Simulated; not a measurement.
What PBE and r²SCAN cost for MgSb2

The system is a crystal of composition MgSb2. A relaxation of cell and atoms at the r²SCAN level (6 atoms, 4×4×4 k mesh) needed 16 min, on 1 thread of an Arm Neoverse V2.

Starting cell: 6 atoms, space group Cm, edges of 6.016, 6.016 and 7.023 Å, angles of 106°, 106° and 42.3°, 27.25 Å³ per atom. Relaxations of cell and atoms, computed with an electronic-structure code. Settings: no spin polarisation.

Method  Basis        k mesh   Relaxed volume (Å³/atom)  Gap (eV)  Wall time  Hardware
PBE     PAW, 420 eV  10×10×6  26.74                     none      21 min     4 threads, Intel Xeon Platinum 8259CL (Cascade Lake)
r²SCAN  PAW, 500 eV  4×4×4    37.68                     0.02      16 min     1 thread, Arm Neoverse V2

No cost ratio is given, since the runs differ in hardware and settings.

The r²SCAN run was launched with:
    dft run input.yaml --threads 1 --pin off --max-ram 3072MiB --backend cpu --events-out ev --progress --plain --runs-dir out

Times are wall-clock times, each measured once on a shared host, where other jobs can slow it. The program was a development build of December 2026, and later builds may differ in speed. Gaps are read on the k mesh, which can miss the band edges. Results belong to these settings; their convergence is not shown here.
